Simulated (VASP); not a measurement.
# How long does HSE06 take for AgZn?

The system is a crystal of composition AgZn. A run at the HSE06 level (4 atoms, 3×3×4 k mesh) finished in 24 min in VASP, with 1 MPI rank on an AMD EPYC (Zen 5).

Starting cell: 4 atoms, space group P4/mmm, edges of 4.015 Å, angles of 90°, 16.18 Å³ per atom. Relaxations of cell and atoms, run with VASP 6.6.1. Settings: a 6×6×6 k mesh; no spin polarisation.

| Method | Basis | Relaxed volume (Å³/atom) | Gap (eV) | Wall time | Hardware |
| --- | --- | --- | --- | --- | --- |
| LDA | PAW (Ag, Zn), 600 eV | 14.71 | none | 7.4 min | 1 MPI rank, Intel Xeon Platinum 8259CL (Cascade Lake) |
| PBEsol-D4 | PAW (Ag, Zn), 600 eV | 14.91 | none | 2.2 min | 1 MPI rank, AMD EPYC 9R45 (Zen 5) |
| r²SCAN | PAW (Ag, Zn), 550 eV | 15.58 | none | 20 min | 1 MPI rank, AMD EPYC (Zen 5) |

No ratio to LDA is drawn for r²SCAN, since the runs differ in hardware and settings. The time of r²SCAN includes a first relaxation with PBE, which took 5.2 min.

Another cell: 4 atoms, space group P4/mmm, edges of 4.302, 4.302 and 3.511 Å, angles of 90°, 16.25 Å³ per atom. Single point with forces and stress, run with VASP 6.6.1. Settings: plane waves to 400 eV with PAW (Ag, Zn); a 3×3×4 k mesh; no spin polarisation. HSE06 took 24 min with 1 MPI rank on an AMD EPYC (Zen 5). Result: no gap, pressure −1.7 GPa.

The time of HSE06 includes a first step with PBE, which took 8.0 s.

Each step of the HSE06 run was launched with `mpirun -np 1 vasp_std > vasp.out`.

Each time is the wall time of a single run on a host shared with other jobs, which makes it rough. The 3×3×4 mesh is coarse, and a denser one would cost more. Results belong to these settings; their convergence is not shown here.
